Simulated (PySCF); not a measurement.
C4H7NO3Si: results and run times by method

C4H7NO3Si (SMILES CO[SiH]1OCC(C#N)O1) has 16 atoms, and is taken here as neutral and with spin multiplicity 1. A run at the PBE0/def2-SVPD level (249 basis functions) finished in 33 s in PySCF, on 1 thread of an Intel Xeon at 2.7 GHz.

Neighbour distances include: Si–O 1.63 to 1.68 Å, C–O 1.40 to 1.41 Å, C–N 1.16 Å, C–C 1.47 to 1.56 Å. NMR calculation, computed with PySCF 2.14.0 (with in-house routines). Settings: pcSseg-1 (195 functions); density fitting; continuum solvent, chloroform. ωB97X-D took 50 s on 1 thread of an Intel Xeon at 2.7 GHz. Result: mean C shielding 106.8 ppm, mean H shielding 27.22 ppm, HOMO–LUMO gap 11.96 eV.

The geometry is the same as above. Single point, computed with PySCF 2.14.0 (with in-house routines). Settings: def2-SVPD (249 functions); density fitting; continuum solvent, chloroform. PBE0 took 33 s on 1 thread of an Intel Xeon at 2.7 GHz. Result: energy −725.64128 hartree, HOMO–LUMO gap 8.11 eV, dipole 4.72 D.

Times are wall-clock times, each measured once on a shared host, where other jobs can slow it. The results hold for the settings shown, and need not be converged.
